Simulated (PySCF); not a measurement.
# C6H10O3 at 2 levels of theory: results, times and hardware

C6H10O3 (SMILES COC=CC(C)OC=O) has 19 atoms, and is taken here as neutral and with spin multiplicity 1. A run at the B3LYP/def2-SVP level (176 basis functions) finished in 28 s in PySCF, on 1 thread of an Intel Xeon at 2.7 GHz. Every run below took under a minute.

Neighbour distances: C–O 1.20 to 1.45 Å, C–C 1.33 to 1.53 Å, C–H 1.08 to 1.11 Å. Single points, computed with PySCF 2.14.0 (with in-house routines). Settings: density fitting. Hardware for each run: 1 thread of an Intel Xeon at 2.7 GHz.
- TPSS (6-31+G*, 182 functions): 51 s; energy −460.37577 hartree, HOMO–LUMO gap 4.89 eV, dipole 3.75 D
- B3LYP (def2-SVP, 176 functions; continuum solvent, methanol): 28 s; energy −459.96867 hartree, HOMO–LUMO gap 6.43 eV, dipole 4.35 D

No cost ratio is given, since the runs differ in settings.

Times are wall-clock times, each measured once on a host shared with other jobs, which makes it rough. The results hold for the settings shown, and need not be converged.
